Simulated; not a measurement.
The cost of calculations on AsSe3

AsSe3 has 4 atoms, and is taken here with a charge of −1 and with spin multiplicity 5, which need not be its ground state. A run at the MP2/def2-TZVPD level (225 basis functions) finished in 31 s, on 4 threads of an Arm Neoverse V1, building on an earlier run. Every run below took under a minute.

Neighbour distances: As–Se 2.40 Å. No bond of normal length joins AsSe2 and Se, which come within 3.08 Å. Single points, computed with an electronic-structure code. Settings: unrestricted; no search from other starts. Hardware for each run: 4 threads of an Arm Neoverse V1.

Method     Basis                       Energy (hartree)  Correlation energy (hartree)  Wall time  Notes
BLYP-D4    def2-TZVPD (225 functions)  −9440.80164       –                             8.5 s      started from an earlier run
PBE-D4     def2-TZVPD (225 functions)  −9439.21824       –                             7.0 s      started from an earlier run
r²SCAN-D4  def2-TZVPD (225 functions)  −9440.57309       –                             15 s       started from an earlier run
HF         6-31G (108 functions)       −9432.35145       –                             5.5 s
B3LYP-D4   6-31G (108 functions)       −9439.30009       –                             3.6 s
HSE06-D4   def2-TZVPD (225 functions)  −9439.50634       –                             15 s       started from an earlier run
PBE0-D4    def2-TZVPD (225 functions)  −9439.49372       –                             16 s       started from an earlier run
MP2        def2-TZVPD (225 functions)  −9434.82448       −1.03257                      31 s       36 frozen orbitals; started from an earlier run

On like hardware and at like settings, B3LYP-D4/6-31G took about 0.65 times as long as HF/6-31G. A ratio under one can come from fewer iterations or a quieter host. No ratio to HF/6-31G is drawn for HSE06-D4/def2-TZVPD, PBE0-D4/def2-TZVPD or MP2/def2-TZVPD, since the runs differ in settings. The highest filled level lies above zero in at least one run, where the extra charge is then held only by the finite basis.

The MP2/def2-TZVPD run was launched with:
    dft run in.yaml --threads 4 --pin off --events-out ev --progress --plain --max-ram 4787MiB

Times are wall-clock times, each measured once on a host shared with other jobs, which makes it rough. The program was a development build of December 2026, and later builds may differ in speed. Results belong to these settings; their convergence is not shown here.
